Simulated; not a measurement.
# C7H7Br at 2 levels of theory: results, times and hardware

C7H7Br (SMILES C=CC1=CC(Br)C=C1) has 15 atoms, and is taken here as neutral and with spin multiplicity 1. A run at the r²SCAN-D4/def2-SVP level (165 basis functions) took 8.7 s, on 2 threads of an Intel Xeon at 2.5 GHz (Skylake/Cascade Lake).

Neighbour distances: C–Br 1.98 Å, C–C 1.33 to 1.49 Å, C–H 1.07 to 1.09 Å. Single points, computed with an electronic-structure code. Hardware for each run: 2 threads of an Intel Xeon at 2.5 GHz (Skylake/Cascade Lake).

| Method | Basis | Energy (hartree) | HOMO–LUMO gap (eV) | Wall time | Notes |
| --- | --- | --- | --- | --- | --- |
| r²SCAN-D4 | def2-SVP (165 functions) | −2844.37714 | 3.02 | 8.7 s | no search from other starts |
| HF | STO-3G (60 functions) | −2810.48598 | – | 1.8 s |  |

No ratio is drawn from the two times, since the runs differ in settings.

The r²SCAN-D4/def2-SVP run was launched with `dft run input.yaml --threads 2 --pin off --max-ram 5220MiB --events-out events.jsonl --progress --plain --runs-dir runs`.

Each time is the wall time of a single run on a shared host, where other jobs can slow it. The times of the program are those of a development build of December 2026. Unless noted, its times include a search for a lower state from other starts. Results belong to these settings; their convergence is not shown here.
